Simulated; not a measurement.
# The cost of calculations on Cu4Bi2S

The system is a crystal of composition Cu4Bi2S. A run at the r²SCAN level (7 atoms, 12×12×4 k mesh) needed 76 s, on 1 thread of an Arm Neoverse V1.

Cell: 7 atoms, space group P6/mmm, edges of 4.177, 4.177 and 10.465 Å, angles of 90°, 90° and 120°, 22.59 Å³ per atom. Single points with forces and stress, computed with an electronic-structure code. Settings: no spin polarisation. Each one ran with 1 thread of an Arm Neoverse V1.

| Method | Basis | k mesh | Gap (eV) | Pressure (GPa) | Largest force (eV/Å) | Wall time |
| --- | --- | --- | --- | --- | --- | --- |
| PBE | PAW, 420 eV | 6×6×2 | none | 0.2 | 0.065 | 9.8 s |
| r²SCAN | PAW, 500 eV | 12×12×4 | none | −2.3 | 0.330 | 76 s |

No ratio is drawn from the two times, since the runs differ in settings.

The r²SCAN run was launched with `dft run input.yaml --threads 1 --pin off --max-ram 2560MiB --backend cpu --events-out ev --progress --plain --runs-dir out`.

Each time is the wall time of a single run on a host shared with other jobs, which makes it rough. The times of the program are those of a development build of December 2026. The results hold for the settings shown, and need not be converged.
